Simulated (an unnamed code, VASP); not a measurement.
SrLaF5: results and run times by method

The system is a crystal of composition SrLaF5. A relaxation of cell and atoms at the r²SCAN+rVV10 level (7 atoms, 6×6×6 k mesh) needed 59 s in the unnamed code, on 4 threads of an Arm Neoverse V2.

Starting cell: 7 atoms, space group Immm, edges of 6.323 Å, angles of 139.4°, 108.3° and 85.8°, 21.49 Å³ per atom. Relaxation of cell and atoms, computed with the unnamed code. Further output: fields on a grid. Settings: plane waves to 500 eV with PAW; a 6×6×6 k mesh; no spin polarisation. r²SCAN+rVV10 took 59 s on 4 threads of an Arm Neoverse V2. Result: relaxed volume 21.53 Å³/atom, gap 5.84 eV.

The cell is the same as at the start above. Single point with forces and stress, run with VASP 6.6.1. Settings: plane waves to 520 eV with PAW (F, La, Sr_sv); a 6×6×6 k mesh; no spin polarisation; PBEsol. Result: gap 5.31 eV, pressure 0.1 GPa, largest force 0.037 eV/Å.

The r²SCAN+rVV10 run was launched with:
    dft run input.yaml --threads 4 --pin off --max-ram 4608MiB --backend cpu --events-out ev --progress --plain --runs-dir out

Each time is the wall time of a single run on a host shared with other jobs, which makes it rough. The times of the unnamed code are those of a development build of December 2026. Gaps are read on the k mesh, which can miss the band edges. The results hold for the settings shown, and need not be converged.
